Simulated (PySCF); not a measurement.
# The cost of calculations on EuN2H4

EuN2H4 has 7 atoms, and is taken here as neutral and with spin multiplicity 1. A run at the CAM-B3LYP level (79 basis functions) needed 3.8 s in PySCF, on 2 threads of an Arm Neoverse V2, building on an earlier run. Every run below took under ten seconds.

Neighbour distances: Eu–N 2.31 Å, N–H 1.02 to 1.03 Å. Single points with forces, computed with PySCF 2.14.0. Settings: Eu lcecp-0-SVP with ECP53, N def2-SVP, H def2-SVP (79 functions); density fitting; 7 f electrons in the core, outside the multiplicity; started from an earlier run. Hardware for each run: 2 threads of an Arm Neoverse V2.

| Method | Energy (hartree) | HOMO–LUMO gap (eV) | Dipole (D) | Wall time |
| --- | --- | --- | --- | --- |
| BP86 | −141.27828 | 2.19 | 4.72 | 3.2 s |
| PBE | −141.09077 | 1.94 | 4.71 | 3.2 s |
| TPSS | −141.23945 | 2.09 | 4.94 | 4.8 s |
| CAM-B3LYP | −141.13132 | 5.59 | 5.27 | 3.8 s |

No ratio to PBE is drawn for TPSS or CAM-B3LYP, because of a start from an earlier run.

The CAM-B3LYP run was launched with `OMP_NUM_THREADS=2 python run.py`.

Each time is the wall time of a single run on a host shared with other jobs, which makes it rough. The results hold for the settings shown, and need not be converged.
